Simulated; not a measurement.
# C12H42O20Sn12 at 6 levels of theory: results, times and hardware

C12H42O20Sn12 has 86 atoms, and is taken here with a charge of +2 and with spin multiplicity 1. A run at the RPA@PBE/def2-SVP level (970 basis functions) finished in 23 s, on one NVIDIA H100 GPU and 11 threads of an AMD EPYC 7R13 (Zen 3), building on an earlier run. Every run below took under a minute.

Neighbour distances include: Sn–Sn 3.29 to 3.41 Å, Sn–O 2.08 to 2.18 Å, Sn–C 2.14 to 2.15 Å, O–H 0.98 Å. Single points, run with an electronic-structure code. Settings: def2-SVP (970 functions); core potential. Each run used one NVIDIA H100 GPU and 11 threads of an AMD EPYC 7R13 (Zen 3).

| Method | Energy (hartree) | Correlation energy (hartree) | HOMO–LUMO gap (eV) | Wall time | Notes |
| --- | --- | --- | --- | --- | --- |
| PBE-D4 | −4555.58290 | – | 3.54 | 7.5 s | no search from other starts; density fitting; started from an earlier run; also forces |
| r²SCAN-D4 | −4557.73850 | – | 4.00 | 6.5 s | no search from other starts; density fitting; started from an earlier run |
| PBE0 | −4555.53770 | – | – | 12 s | density fitting; also forces |
| ωB97M-V | −4556.51065 | – | 9.51 | 26 s | no search from other starts; density fitting; started from an earlier run; also forces |
| MP2 | −4542.20126 | −6.95345 | – | 19 s | 80 frozen orbitals; no search from other starts; started from an earlier run |
| RPA@PBE | −4545.32164 | −10.78334 | – | 23 s | 80 frozen orbitals; no search from other starts; started from an earlier run |

No ratio to PBE-D4 is drawn for the higher levels, because of different settings or a start from an earlier run.

The RPA@PBE run was launched with `dft run in.yaml --threads 11 --pin off --events-out ev --progress --plain --max-ram 166912MiB --backend cuda --devices 0, --max-vram 75GiB`.

Times are wall-clock times, each measured once on a shared host, where other jobs can slow it. The program was a development build of December 2026, and later builds may differ in speed. Unless noted, its times include a search for a lower state from other starts. The results hold for the settings shown, and need not be converged.
